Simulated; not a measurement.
MoPt3: results and run times by method

MoPt3 has 4 atoms, and is taken here as neutral and with spin multiplicity 5, which need not be its ground state. A run at the RPA@PBE/def2-TZVP level (160 basis functions) took 12 s, on 4 threads of an Arm Neoverse V2, building on an earlier run. Every run below took under five minutes.

Neighbour distances: Pt–Pt 2.62 Å, Mo–Pt 2.23 to 2.47 Å. Single points, computed with an electronic-structure code. Settings: def2-TZVP (160 functions); unrestricted; no search from other starts; core potential; started from an earlier run. Each run used 4 threads of an Arm Neoverse V2.

Method     Energy (hartree)  Correlation energy (hartree)  Wall time  Notes
LDA        −425.66174        –                             3.5 s
PBE-D4     −426.45284        –                             6.0 s
r²SCAN-D4  −426.45289        –                             15 s
HSE06-D4   −426.19319        –                             14 s
PBE0-D4    −426.19192        –                             22 s
ωB97M-V    −425.79968        –                             1.9 min
PBE-QIDH   −425.52040        –                             37 s       no frozen orbitals
MP2        −424.41171        −1.66559                      16 s       no frozen orbitals
RPA@PBE    −424.92504        −2.37861                      12 s       no frozen orbitals

No ratio to PBE-D4 is drawn for the higher levels, because of a start from an earlier run. ⟨S²⟩ of the unrestricted determinant reaches 7.48, against 6.00 for a pure spin state.

The RPA@PBE run was launched with:
    dft run in.yaml --threads 4 --pin off --events-out ev --progress --plain --max-ram 3916MiB

Each time is the wall time of a single run on a shared host, where other jobs can slow it. The program was a development build of December 2026, and later builds may differ in speed. The results hold for the settings shown, and need not be converged.
